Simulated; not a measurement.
# Timings for YAl2Ge2: PBE and r²SCAN

The system is a crystal of composition YAl2Ge2. A run at the r²SCAN level (5 atoms, 8×8×6 k mesh) needed 10 s, on 1 thread of an AMD EPYC 9R45 (Zen 5). Every run below took under a minute.

Cell: 5 atoms, space group P4/mmm, edges of 3.966, 3.966 and 6.316 Å, angles of 90°, 19.87 Å³ per atom. Single points with forces and stress, computed with an electronic-structure code. Settings: an 8×8×6 k mesh; no spin polarisation. Hardware for each run: 1 thread of an AMD EPYC 9R45 (Zen 5).

| Method | Basis | Gap (eV) | Pressure (GPa) | Largest force (eV/Å) | Wall time | Notes |
| --- | --- | --- | --- | --- | --- | --- |
| PBE | PAW, 420 eV | none | 0.0 | 0.001 | 46 s | also bands on a path, DOS, Bader charges, populations and fields on a grid |
| r²SCAN | PAW, 500 eV | none | −1.7 | 0.138 | 10 s |  |

No ratio is drawn from the two times, since the runs differ in settings.

The r²SCAN run was launched with `dft run input.yaml --threads 1 --pin off --max-ram 2560MiB --backend cpu --events-out ev --progress --plain --runs-dir out`.

Each time is the wall time of a single run on a host shared with other jobs, which makes it rough. The times of the program are those of a development build of December 2026. Results belong to these settings; their convergence is not shown here.
